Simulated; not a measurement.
Timings for C6H14Cl2O2Si: PBE, PBE0 and more

C6H14Cl2O2Si has 25 atoms, and is taken here with a charge of +1 and with spin multiplicity 2. A run at the PBE0-D4/def2-TZVP level (443 basis functions) needed 26 s, on 4 threads of an AMD EPYC 9B45 (Zen 5).

Neighbour distances include: Si–Cl 2.07 Å, Si–O 1.63 Å, C–O 1.44 Å, C–C 1.52 Å. Single points, run with an electronic-structure code. Settings: def2-TZVP (443 functions); unrestricted; no search from other starts. Hardware for each run: 4 threads of an AMD EPYC 9B45 (Zen 5).

Method    Energy (hartree)  Wall time  Notes
PBE-D4    −1596.47053       10 s       started from an earlier run
BHLYP-D4  −1597.23411       26 s       started from an earlier run
PBE0-D4   −1596.58817       26 s

No ratio to PBE-D4 is drawn for BHLYP-D4 or PBE0-D4, because of different settings or a start from an earlier run.

The PBE0-D4 run was launched with:
    dft run in.yaml --threads 4 --pin off --events-out ev --progress --plain --max-ram 6963MiB

Times are wall-clock times, each measured once on a host shared with other jobs, which makes it rough. The program was a development build of December 2026, and later builds may differ in speed. The results hold for the settings shown, and need not be converged.
